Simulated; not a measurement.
# What MP2 and CCSD(T) cost for C6H3ClZr

C6H3ClZr has 11 atoms, and is taken here as neutral and with spin multiplicity 3, which need not be its ground state. A run at the CCSD(T)/def2-SVP level (148 basis functions) needed 2.2 min, on 2 threads of an Intel Xeon 6975P-C (Granite Rapids). Every run below took under five minutes.

Neighbour distances: Zr–Cl 2.36 Å, Zr–C 2.19 to 2.20 Å, C–C 1.23 to 1.64 Å, C–H 1.08 Å. Single points, computed with an electronic-structure code. Settings: unrestricted; core potential. Each run used 2 threads of an Intel Xeon 6975P-C (Granite Rapids).
- MP2 (def2-TZVPP, 326 functions; 11 frozen orbitals): 82 s; energy −736.29861 hartree, correlation energy −1.38045 hartree
- CCSD(T) (def2-SVP, 148 functions; 11 frozen orbitals): 2.2 min; energy −735.68003 hartree, correlation energy −1.19258 hartree

No ratio is drawn from the two times, since the runs differ in settings. ⟨S²⟩ of the unrestricted determinant reaches 2.38, against 2.00 for a pure spin state.

The CCSD(T)/def2-SVP run was launched with `dft run input.yaml --threads 2 --pin off --max-ram 6090MiB --events-out events.jsonl --progress --plain --runs-dir runs`.

Times are wall-clock times, each measured once on a host shared with other jobs, which makes it rough. The program was a development build of December 2026, and later builds may differ in speed. Unless noted, its times include a search for a lower state from other starts. Results belong to these settings; their convergence is not shown here.
